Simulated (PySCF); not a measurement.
Timings for C3H10FGeN: PBE0 and B3LYP

C3H10FGeN (SMILES C[N](C)[GeH2][CH2]F) has 16 atoms, and is taken here as neutral and with spin multiplicity 1. An NMR calculation at the B3LYP/pcSseg-1 level (176 basis functions) needed 38 s in PySCF, on 1 thread of an Arm Neoverse N1. Every run below took under a minute.

Neighbour distances include: Ge–N 1.83 Å, Ge–C 1.98 Å, C–F 1.38 Å, C–N 1.44 Å. NMR calculations, computed with PySCF 2.14.0 (with in-house routines). Settings: pcSseg-1 (176 functions); density fitting. Hardware for each run: 1 thread of an Arm Neoverse N1.

Method  Mean C shielding (ppm)  Mean H shielding (ppm)  HOMO–LUMO gap (eV)  Wall time  Notes
B3LYP   123.2                   27.92                   6.56                38 s
PBE0    129.5                   27.75                   7.10                39 s       continuum solvent, dichloromethane

No cost ratio is given, since the runs differ in settings.

Each time is the wall time of a single run on a host shared with other jobs, which makes it rough. Results belong to these settings; their convergence is not shown here.
